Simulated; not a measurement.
# The cost of calculations on HfIF3

HfIF3 (SMILES [F][Hf]([F])([F])[I]) has 5 atoms, and is taken here as neutral and with spin multiplicity 3, which need not be its ground state. A run at the CCSD(T)/def2-SVP level (100 basis functions) took 72 s, on 2 threads of an Intel Xeon Platinum 8488C (Sapphire Rapids). Every run below took under five minutes.

Neighbour distances: Hf–I 3.54 Å, Hf–F 1.91 to 1.92 Å. Single points, run with an electronic-structure code. Settings: unrestricted; core potential. Hardware for each run: 2 threads of an Intel Xeon Platinum 8488C (Sapphire Rapids).

| Method | Basis | Energy (hartree) | Correlation energy (hartree) | Wall time | Notes |
| --- | --- | --- | --- | --- | --- |
| MP2 | def2-TZVPP (199 functions) | −644.35395 | −1.52112 | 41 s | 7 frozen orbitals |
| CCSD(T) | def2-SVP (100 functions) | −643.32015 | −0.89256 | 72 s | 7 frozen orbitals |

No ratio is drawn from the two times, since the runs differ in settings.

Another geometry was used too. Neighbour distances: Hf–I 2.71 Å, Hf–F 1.90 Å. Single point, run with an electronic-structure code. Settings: def2-TZVPD (222 functions); unrestricted; core potential. PBE0 took 4.8 min on 2 threads of an Intel Xeon Platinum 8488C (Sapphire Rapids). Result: energy −645.24735 hartree.

The CCSD(T)/def2-SVP run was launched with `dft run input.yaml --threads 2 --pin off --max-ram 5220MiB --events-out events.jsonl --progress --plain --runs-dir runs`.

Times are wall-clock times, each measured once on a shared host, where other jobs can slow it. The program was a development build of December 2026, and later builds may differ in speed. Unless noted, its times include a search for a lower state from other starts. Results belong to these settings; their convergence is not shown here.
